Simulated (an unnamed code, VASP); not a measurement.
# AgInTe2 at 5 levels of theory: results, times and hardware

The system is a crystal of composition AgInTe2. A run at the HSE06 level (8 atoms, 4×4×4 k mesh) finished in 7.1 min in the unnamed code, on 4 threads of an Arm Neoverse V2.

Cell: 8 atoms, space group I-42d, edges of 7.906 Å, angles of 131.3°, 131.3° and 71.3°, 34.09 Å³ per atom. Single points with forces and stress, run with the unnamed code. Settings: no spin polarisation.
- PBE (plane waves to 420 eV with PAW; 6×6×6 mesh; also bands on a path): 36 s on 4 threads of an Arm Neoverse V2; gap 0.15 eV, pressure 1.2 GPa, largest force 0.142 eV/Å
- r²SCAN (plane waves to 500 eV with PAW; 4×4×4 mesh): 29 s on 2 threads of an Arm Neoverse V1; gap 0.55 eV, pressure 0.0 GPa, largest force 0.002 eV/Å
- HSE06 (plane waves to 420 eV with PAW; 4×4×4 mesh; also bands on a path): 7.1 min on 4 threads of an Arm Neoverse V2; gap 0.96 eV, pressure 0.1 GPa, largest force 0.120 eV/Å
- PBE0 (plane waves to 420 eV with PAW; 4×4×4 mesh; also bands on a path and fields on a grid): 7.2 min on 4 threads of an Arm Neoverse V2; gap 1.53 eV, pressure −0.1 GPa, largest force 0.141 eV/Å

No ratio to PBE is drawn for r²SCAN, HSE06 or PBE0, since the runs differ in hardware or settings.

Starting cell: 8 atoms, space group I-42d, edges of 7.798 Å, angles of 131°, 131° and 71.8°, 33.02 Å³ per atom. Relaxations of cell and atoms, run with VASP 6.6.1. Settings: no spin polarisation.
- PBE-D3(BJ) (plane waves to 600 eV with PAW (Ag, In_d, Te); 8×8×8 mesh): relaxed volume 33.46 Å³/atom, gap 0.15 eV
- r²SCAN (plane waves to 550 eV with PAW (Ag, In_d, Te); 6×6×6 mesh): relaxed volume 34.04 Å³/atom, gap 0.53 eV

The HSE06 run was launched with `dft run input.yaml --threads 4 --pin off --max-ram 7372MiB --backend cpu --events-out ev --progress --plain --runs-dir out`.

Each time is the wall time of a single run on a host shared with other jobs, which makes it rough. The times of the unnamed code are those of a development build of December 2026. Gaps are read on the k mesh, which can miss the band edges. Results belong to these settings; their convergence is not shown here.
